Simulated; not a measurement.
# Timings for InTe4: PBE and r²SCAN

The system is a crystal of composition InTe4. A run at the r²SCAN level (10 atoms, 4×4×6 k mesh) took 1.9 min, on 1 thread of an Intel Xeon at 2.7 GHz. Every run below took under ten minutes.

Cell: 10 atoms, space group P4/nmm, edges of 8.836, 8.836 and 4.987 Å, angles of 90°, 38.94 Å³ per atom. Single points with forces and stress, run with an electronic-structure code. Settings: a 4×4×6 k mesh; no spin polarisation. Each one ran with 1 thread of an Intel Xeon at 2.7 GHz.

| Method | Basis | Gap (eV) | Pressure (GPa) | Largest force (eV/Å) | Wall time | Notes |
| --- | --- | --- | --- | --- | --- | --- |
| PBE | PAW, 420 eV | none | 0.0 | 0.002 | 7.6 min | also bands on a path, DOS, Bader charges, populations and fields on a grid |
| r²SCAN | PAW, 500 eV | none | −0.7 | 0.095 | 1.9 min |  |

No cost ratio is given, since the runs differ in settings.

The r²SCAN run was launched with `dft run input.yaml --threads 1 --pin off --max-ram 2560MiB --backend cpu --events-out ev --progress --plain --runs-dir out`.

Each time is the wall time of a single run on a shared host, where other jobs can slow it. The program was a development build of December 2026, and later builds may differ in speed. Results belong to these settings; their convergence is not shown here.
